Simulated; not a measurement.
# How long does CCSD(T) take for ZnBr2?

ZnBr2 has 3 atoms, and is taken here as neutral and with spin multiplicity 1. A run at the CCSD(T)/def2-TZVPP level (160 basis functions) needed 8.0 s, on 4 threads of an Arm Neoverse V1, building on an earlier run. Every run below took under ten seconds.

Neighbour distances: Zn–Br 2.22 Å. Single points, computed with an electronic-structure code. Settings: no search from other starts. Hardware for each run: 4 threads of an Arm Neoverse V1.

| Method | Basis | Energy (hartree) | Correlation energy (hartree) | HOMO–LUMO gap (eV) | Wall time | Notes |
| --- | --- | --- | --- | --- | --- | --- |
| LDA | def2-TZVP (144 functions) | −6917.82004 | – | 4.52 | 0.70 s | started from an earlier run |
| revPBE-D4 | def2-TZVP (144 functions) | −6927.26675 | – | 4.71 | 1.2 s | started from an earlier run |
| r²SCAN-D4 | def2-TZVP (144 functions) | −6927.78565 | – | 5.25 | 2.5 s | started from an earlier run |
| HF | 6-31G (81 functions) | −6921.72075 | – | 12.31 | 0.70 s |  |
| CAM-B3LYP-D4 | def2-TZVP (144 functions) | −6928.19426 | – | 9.00 | 2.5 s | started from an earlier run |
| PBE0-D4 | def2-TZVP (144 functions) | −6926.98768 | – | 6.80 | 2.3 s | started from an earlier run |
| ωB97X-V | def2-TZVP (144 functions) | −6927.18760 | – | 11.13 | 5.5 s | started from an earlier run |
| PBE-QIDH | def2-TZVP (144 functions) | −6926.09405 | – | – | 3.4 s | 27 frozen orbitals; started from an earlier run |
| MP2 | def2-TZVP (144 functions) | −6923.72538 | −0.95252 | – | 1.6 s | 27 frozen orbitals; started from an earlier run |
| RPA@PBE | def2-TZVP (144 functions) | −6924.01158 | −1.30668 | – | 2.3 s | 27 frozen orbitals; started from an earlier run |
| CCSD(T) | def2-TZVPP (160 functions) | −6923.80258 | −1.02941 | – | 8.0 s | 27 frozen orbitals; started from an earlier run |

No ratio to LDA/def2-TZVP is drawn for the higher levels, because of different settings or a start from an earlier run.

The CCSD(T)/def2-TZVPP run was launched with `dft run in.yaml --threads 4 --pin off --events-out ev --progress --plain --max-ram 3916MiB`.

Times are wall-clock times, each measured once on a host shared with other jobs, which makes it rough. The program was a development build of December 2026, and later builds may differ in speed. The results hold for the settings shown, and need not be converged.
